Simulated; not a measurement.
# How long does r²SCAN take for B2SiHF?

B2SiHF (SMILES B=[Si]=BF) has 5 atoms, and is taken here as neutral and with spin multiplicity 1. A run at the r²SCAN-D4/def2-SVP level (65 basis functions) took 0.93 s, on 2 threads of an Arm Neoverse V1. Every run below took under ten seconds.

Neighbour distances: B–Si 1.78 to 1.79 Å, B–F 1.30 Å, B–H 1.15 Å. Single points, run with an electronic-structure code. Each one ran with 2 threads of an Arm Neoverse V1.

| Method | Basis | Energy (hartree) | Wall time | Notes |
| --- | --- | --- | --- | --- |
| r²SCAN-D4 | def2-SVP (65 functions) | −439.20746 | 0.93 s | no search from other starts |
| HF | STO-3G (25 functions) | −432.72598 | 0.10 s |  |

No ratio is drawn from the two times, since the runs differ in settings.

The r²SCAN-D4/def2-SVP run was launched with `dft run input.yaml --threads 2 --pin off --max-ram 4350MiB --events-out events.jsonl --progress --plain --runs-dir runs`.

Each time is the wall time of a single run on a host shared with other jobs, which makes it rough. The program was a development build of December 2026, and later builds may differ in speed. Unless noted, its times include a search for a lower state from other starts. Results belong to these settings; their convergence is not shown here.
